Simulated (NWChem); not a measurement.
SiAsH5F: results and run times by method

SiAsH5F (SMILES F[SiH2][AsH3+]) has 8 atoms, and is taken here with a charge of +1 and with spin multiplicity 1. A run at the B3LYP/6-31G* level (79 basis functions) needed 32 s in NWChem, on 1 thread of an AMD EPYC 9R14 (Zen 4). Every run below took under a minute.

Neighbour distances: Si–As 2.48 Å, Si–F 1.59 Å, As–H 1.48 Å, Si–H 1.45 Å. Single points, computed with NWChem 7.3.0.

Method        Basis                         Energy (hartree)  HOMO–LUMO gap (eV)  Wall time  Hardware                                               Notes
HF            3-21G (54 functions)          −2612.37278       –                   4.5 s      1 thread, AMD EPYC 9R14 (Zen 4)                        also forces
B3LYP         6-31G* (79 functions)         −2627.72901       8.37                32 s       1 thread, AMD EPYC 9R14 (Zen 4)                        Cartesian functions; also forces
TPSSh-D3(BJ)  x2c-SVPall-2c (98 functions)  −2664.63414       7.82                36 s       1 thread, Intel Xeon Platinum 8488C (Sapphire Rapids)  ZORA; density fitting with weigend coulomb fitting

No ratio to HF/3-21G is drawn for B3LYP/6-31G* or TPSSh-D3(BJ)/x2c-SVPall-2c, since the runs differ in hardware or settings.

The B3LYP/6-31G* run was launched with:
    nwchem m1.nw > m1.out

Each time is the wall time of a single run on a host shared with other jobs, which makes it rough. Results belong to these settings; their convergence is not shown here.
